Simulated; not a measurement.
# How long does CCSD(T) take for WN2H4O2?

WN2H4O2 has 9 atoms, and is taken here as neutral and with spin multiplicity 3, which need not be its ground state. A run at the CCSD(T)/def2-SVP level (108 basis functions) finished in 2.0 min, on 2 threads of an Arm Neoverse V1. Every run below took under five minutes.

Neighbour distances: W–O 1.92 Å, W–N 1.77 Å, O–H 0.97 Å, N–H 1.02 Å. Single points, run with an electronic-structure code. Settings: def2-TZVP (188 functions); unrestricted; no search from other starts; core potential. Each run used 4 threads of an Arm Neoverse V1.

| Method | Energy (hartree) | Wall time | Notes |
| --- | --- | --- | --- |
| PBE-D4 | −329.32636 | 6.0 s | started from an earlier run |
| r²SCAN-D4 | −329.46212 | 17 s | started from an earlier run |
| PBE0-D4 | −329.25040 | 14 s |  |

No ratio to PBE-D4 is drawn for r²SCAN-D4 or PBE0-D4, because of different settings or a start from an earlier run.

Another geometry was used too. Neighbour distances: W–O 1.91 Å, W–N 1.83 Å, O–H 0.96 Å, N–H 1.02 Å. Single points, computed with an electronic-structure code. Settings: unrestricted; core potential. Each one ran with 2 threads of an Arm Neoverse V1.

| Method | Basis | Energy (hartree) | Correlation energy (hartree) | Wall time | Notes |
| --- | --- | --- | --- | --- | --- |
| MP2 | def2-TZVPP (236 functions) | −328.82290 | −1.32202 | 28 s | 4 frozen orbitals |
| CCSD(T) | def2-SVP (108 functions) | −328.20831 | −1.06571 | 2.0 min | 4 frozen orbitals |

No cost ratio is given, since the runs differ in settings. ⟨S²⟩ of the unrestricted determinant reaches 2.29, against 2.00 for a pure spin state.

The CCSD(T)/def2-SVP run was launched with `dft run input.yaml --threads 2 --pin off --max-ram 5220MiB --events-out events.jsonl --progress --plain --runs-dir runs`.

Times are wall-clock times, each measured once on a shared host, where other jobs can slow it. The program was a development build of December 2026, and later builds may differ in speed. Unless noted, its times include a search for a lower state from other starts. Results belong to these settings; their convergence is not shown here.
